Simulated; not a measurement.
# What PBE and r²SCAN cost for SnF4

The system is a crystal of composition SnF4. A run at the r²SCAN level (10 atoms, 6×4×8 k mesh) took 73 s, on 1 thread of an Arm Neoverse V1. Every run below took under five minutes.

Cell: 10 atoms, space group Pbam, edges of 5.012, 9.744 and 3.336 Å, angles of 90°, 16.29 Å³ per atom. Single points with forces and stress, run with an electronic-structure code. Settings: a 6×4×8 k mesh; no spin polarisation. Each run used 1 thread of an Arm Neoverse V1.
- PBE (plane waves to 420 eV with PAW; also bands on a path, DOS, Bader charges, populations and fields on a grid): 4.5 min; gap 3.85 eV, pressure 0.0 GPa, largest force 0.001 eV/Å
- r²SCAN (plane waves to 500 eV with PAW): 73 s; gap 4.58 eV, pressure −4.7 GPa, largest force 0.534 eV/Å

No ratio is drawn from the two times, since the runs differ in settings.

The r²SCAN run was launched with `dft run input.yaml --threads 1 --pin off --max-ram 2560MiB --backend cpu --events-out ev --progress --plain --runs-dir out`.

Times are wall-clock times, each measured once on a shared host, where other jobs can slow it. The program was a development build of December 2026, and later builds may differ in speed. Gaps are read on the k mesh, which can miss the band edges. The results hold for the settings shown, and need not be converged.
